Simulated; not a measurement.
How long does HSE06 take for Si63C63Cl?

The system is a supercell of composition Si63C63Cl. A run at the HSE06 level (127 atoms, 1×1×1 shifted k mesh) needed 69 s, on one NVIDIA H100 GPU and 4 threads of an AMD EPYC 7R13 (Zen 3), building on an earlier run. Every run below took under five minutes.

Cell: 127 atoms, edges of 12.388 Å, angles of 60°, 10.58 Å³ per atom. Single points with forces, computed with an electronic-structure code. Settings: spin-polarised; total moment held. Each run used one NVIDIA H100 GPU and 4 threads of an AMD EPYC 7R13 (Zen 3).

Method  Basis                         k mesh         Gap (eV)  Largest force (eV/Å)  Net moment (μB)  Wall time  Notes
PBE     PAW (an earlier set), 420 eV  1×1×1 shifted  0.16      0.032                 1.00             4.2 s      started from an earlier run
r²SCAN  PAW (an earlier set), 500 eV  2×2×2 shifted  0.17      0.231                 1.00             12 s
HSE06   PAW (an earlier set), 420 eV  1×1×1 shifted  –         0.389                 –                69 s       started from an earlier run; also populations, field gradients and analysis of states

No ratio to PBE is drawn for r²SCAN or HSE06, since the runs differ in settings. At one k point in this cell, the results of HSE06 may be off.

Each time is the wall time of a single run on a shared host, where other jobs can slow it. Other jobs may have used the GPU too. The times of the program are those of a development build of December 2026. With spin, its times can include a search for a lower state. Gaps lie between the cell's highest filled and lowest empty level on the k mesh. The results hold for the settings shown, and need not be converged.
